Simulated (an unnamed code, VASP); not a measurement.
# ZrHgCl6: results and run times by method

The system is a crystal of composition ZrHgCl6. A relaxation of cell and atoms at the r²SCAN+rVV10 level (8 atoms, 4×4×4 k mesh) finished in 52 min in VASP, with 1 MPI rank on an Intel Xeon.

Starting cell: 8 atoms, space group Fm-3m, edges of 7.187 Å, angles of 60°, 32.81 Å³ per atom. Relaxation of cell and atoms, run with VASP 6.6.1. Settings: plane waves to 550 eV with PAW (Cl, Hg, Zr_sv); a 4×4×4 k mesh; no spin polarisation. r²SCAN+rVV10 took 52 min with 1 MPI rank on an Intel Xeon. Result: relaxed volume 33.34 Å³/atom, gap 2.15 eV.

The time of r²SCAN+rVV10 includes a first relaxation with PBE, which took 6.4 min.

Starting cell: 8 atoms, space group P1, edges of 7.215, 7.154 and 7.140 Å, angles of 59.1°, 60.1° and 59.7°, 32.29 Å³ per atom. Relaxation of cell and atoms, computed with the unnamed code. Settings: plane waves to 420 eV with PAW; a 4×4×4 k mesh; no spin polarisation; PBEsol. Result: relaxed volume 31.57 Å³/atom, gap 2.95 eV.

Each step of the r²SCAN+rVV10 run was launched with `mpirun -np 1 vasp_std > vasp.out`.

Times are wall-clock times, each measured once on a shared host, where other jobs can slow it. Gaps are read on the k mesh, which can miss the band edges. The results hold for the settings shown, and need not be converged.
